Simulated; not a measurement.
# What PBE and r²SCAN cost for MnAu3

The system is a crystal of composition MnAu3. A relaxation of cell and atoms at the r²SCAN level (8 atoms, 6×6×8 k mesh) needed 14 min, on 1 thread of a virtual AMD Turin (Zen 5).

Starting cell: 8 atoms, space group P6_3/mmc, edges of 5.766, 5.766 and 4.744 Å, angles of 90°, 90° and 120°, 17.08 Å³ per atom. Relaxations of cell and atoms, run with an electronic-structure code. Further output: populations. Settings: a 6×6×8 k mesh; spin-polarised.
- PBE (plane waves to 420 eV with PAW; also fields on a grid): 7.1 min on 1 thread of an Arm Neoverse V2; relaxed volume 17.29 Å³/atom, no gap, net moment 8.72 μB
- r²SCAN (plane waves to 500 eV with PAW): 14 min on 1 thread of a virtual AMD Turin (Zen 5); relaxed volume 17.03 Å³/atom, no gap, net moment 9.07 μB

No cost ratio is given, since the runs differ in hardware and settings.

The r²SCAN run was launched with `dft run input.yaml --threads 1 --pin off --max-ram 3072MiB --backend cpu --events-out ev --progress --plain --runs-dir out`.

Times are wall-clock times, each measured once on a host shared with other jobs, which makes it rough. The times of the program are those of a development build of December 2026. With spin, its times can include a search for a lower state. Some runs may not have reached the lowest state. Results belong to these settings; their convergence is not shown here.
